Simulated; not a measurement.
# The cost of calculations on CHInN

CHInN (SMILES [C-]1=[NH+][In]1) has 4 atoms, and is taken here as neutral and with spin multiplicity 2. A run at the r²SCAN-D4/def2-SVP level (59 basis functions) finished in 3.0 s, on 1 thread of an Arm Neoverse V1. Every run below took under ten seconds.

Neighbour distances: In–N 2.36 Å, In–C 2.36 Å, C–N 1.26 Å, N–H 1.02 Å. Single points, computed with an electronic-structure code. Settings: unrestricted. Each run used 1 thread of an Arm Neoverse V1.
- r²SCAN-D4 (def2-SVP, 59 functions; no search from other starts; core potential): 3.0 s; energy −283.46573 hartree
- HF (STO-3G, 38 functions): 2.2 s; energy −5774.47818 hartree

No cost ratio is given, since the runs differ in settings.

The r²SCAN-D4/def2-SVP run was launched with `dft run input.yaml --threads 1 --pin off --max-ram 2610MiB --events-out events.jsonl --progress --plain --runs-dir runs`.

Each time is the wall time of a single run on a shared host, where other jobs can slow it. The program was a development build of December 2026, and later builds may differ in speed. Unless noted, its times include a search for a lower state from other starts. The results hold for the settings shown, and need not be converged.
